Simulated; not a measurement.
# What PBE and PBE0 cost for B16

B16 has 16 atoms, and is taken here as neutral and with spin multiplicity 1. A run at the PBE0-D4/def2-TZVP level (496 basis functions) needed 27 s, on 4 threads of an Arm Neoverse V2, building on an earlier run. Every run below took under a minute.

Neighbour distances: B–B 1.54 to 1.83 Å. Single points, run with an electronic-structure code. Settings: def2-TZVP (496 functions); no search from other starts; started from an earlier run. Each run used 4 threads of an Arm Neoverse V2.

| Method | Energy (hartree) | HOMO–LUMO gap (eV) | Dipole (D) | Wall time | Notes |
| --- | --- | --- | --- | --- | --- |
| PBE-D4 | −396.82213 | 1.39 | 0.53 | 14 s | also forces |
| r²SCAN-D4 | −397.16687 | 1.49 | – | 23 s |  |
| PBE0-D4 | −396.86215 | 2.58 | – | 27 s |  |

No ratio to PBE-D4 is drawn for r²SCAN-D4 or PBE0-D4, since the runs differ in settings.

The PBE0-D4 run was launched with `dft run in.yaml --threads 4 --pin off --events-out ev --progress --plain --max-ram 6963MiB`.

Each time is the wall time of a single run on a shared host, where other jobs can slow it. The program was a development build of December 2026, and later builds may differ in speed. Results belong to these settings; their convergence is not shown here.
